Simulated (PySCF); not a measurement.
Timings for C3H9AcN6: revPBE, ωB97X and more

C3H9AcN6 has 19 atoms, and is taken here as neutral and with spin multiplicity 1. A run at the ωB97X level (258 basis functions) needed 66 s in PySCF, on 4 threads of an Intel Xeon at 2.8 GHz (Skylake/Cascade Lake), building on an earlier run.

Neighbour distances include: Ac–N 2.62 Å, Ac–C 3.02 Å, C–N 1.34 Å, N–H 1.02 Å. Single points with forces, run with PySCF 2.14.0. Settings: Ac Stuttgart RSC 1997 with ECP60, N def2-SVP, C def2-SVP, H def2-SVP (258 functions); density fitting; started from an earlier run. Each one ran with 4 threads of an Intel Xeon at 2.8 GHz (Skylake/Cascade Lake).

Method  Energy (hartree)  HOMO–LUMO gap (eV)  Wall time
revPBE  −823.67834        4.14                41 s
M06-L   −823.78617        4.66                68 s
TPSS    −823.68342        4.36                63 s
ωB97X   −823.65139        8.35                66 s

No ratio to revPBE is drawn for M06-L, TPSS or ωB97X, because of a start from an earlier run.

The ωB97X run was launched with:
    OMP_NUM_THREADS=4 python run.py

Each time is the wall time of a single run on a host shared with other jobs, which makes it rough. Results belong to these settings; their convergence is not shown here.
